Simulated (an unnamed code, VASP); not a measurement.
# GeSi at 6 levels of theory: results, times and hardware

The system is a crystal of composition GeSi. A run at the G₀W₀@PBE level (4 atoms, 4×4×4 k mesh) took 90 s in the unnamed code, on one NVIDIA H100 GPU and 2 threads of an AMD EPYC 7R13 (Zen 3).

Cell: 4 atoms, space group R-3m, edges of 6.799 Å, angles of 33.6°, 21.39 Å³ per atom. Single points, run with the unnamed code. Settings: no spin polarisation.

| Method | Basis | k mesh | Gap (eV) | Pressure (GPa) | Largest force (eV/Å) | Wall time | Hardware | Notes |
| --- | --- | --- | --- | --- | --- | --- | --- | --- |
| PBE | PAW, 420 eV | 8×8×8 | 0.46 | 2.2 | 0.071 | 4.4 s | 2 threads, Arm Neoverse V1 | also forces, stress and bands on a path |
| r²SCAN | PAW, 500 eV | 6×6×6 | 0.75 | 0.0 | 0.004 | 5.5 s | 2 threads, Arm Neoverse V1 | also forces and stress |
| HSE06 | PAW, 420 eV | 4×4×4 | 1.14 | 0.3 | 0.032 | 55 s | 1 × NVIDIA H100 + 2 threads, AMD EPYC 7R13 (Zen 3) | also forces, stress, bands on a path and fields on a grid |
| HSE06 | PAW, 420 eV | 6×6×6 | 1.08 | 0.2 | 0.024 | 12 min | 2 threads, AMD EPYC (Zen 3) | also forces, stress and bands on a path |
| G₀W₀@HSE06 | PAW, 420 eV | 4×4×4 | 1.26 | – | – | 2.7 min | 1 × NVIDIA H100 + 2 threads, AMD EPYC 7R13 (Zen 3) | 469 empty bands; screening to 180 eV; contour deformation |
| G₀W₀@PBE | PAW, 420 eV | 4×4×4 | 1.04 | – | – | 90 s | 1 × NVIDIA H100 + 2 threads, AMD EPYC 7R13 (Zen 3) | 910 empty bands; screening to 260 eV; contour deformation |
| G₀W₀@PBE0 | PAW, 420 eV | 4×4×4 | 1.42 | – | – | 2.2 min | 1 × NVIDIA H100 + 2 threads, AMD EPYC 7R13 (Zen 3) | 469 empty bands; screening to 180 eV; contour deformation |

No ratio to PBE is drawn for the higher levels, since the runs differ in hardware or settings. The 1.26 eV of G₀W₀@HSE06 is a quasiparticle gap; its starting point has 1.14 eV.

Starting cell: 4 atoms, space group R-3m, edges of 3.921, 3.921 and 7.841 Å, angles of 60°, 21.31 Å³ per atom. Relaxations of cell and atoms, computed with VASP 6.6.1. Settings: no spin polarisation.

| Method | Basis | k mesh | Relaxed volume (Å³/atom) | Gap (eV) | Hardware | Notes |
| --- | --- | --- | --- | --- | --- | --- |
| PBE | PAW (Ge_d, Si), 600 eV | 12×12×12 | 21.98 | 0.39 | 1 MPI rank, Intel Xeon Platinum 8488C (Sapphire Rapids) |  |
| r²SCAN | PAW (Ge_d, Si), 550 eV | 9×9×8 | 21.37 | 0.65 | 1 MPI rank, AMD EPYC (Zen 5) | symmetry off |

Each step of the r²SCAN (VASP) run was launched with `mpirun -np 1 vasp_std > vasp.out`.

Times are wall-clock times, each measured once on a host shared with other jobs, which makes it rough. Other jobs may have used the GPU too. The times of the unnamed code are those of a development build of December 2026. Gaps are read on the k mesh, which can miss the band edges. The results hold for the settings shown, and need not be converged.
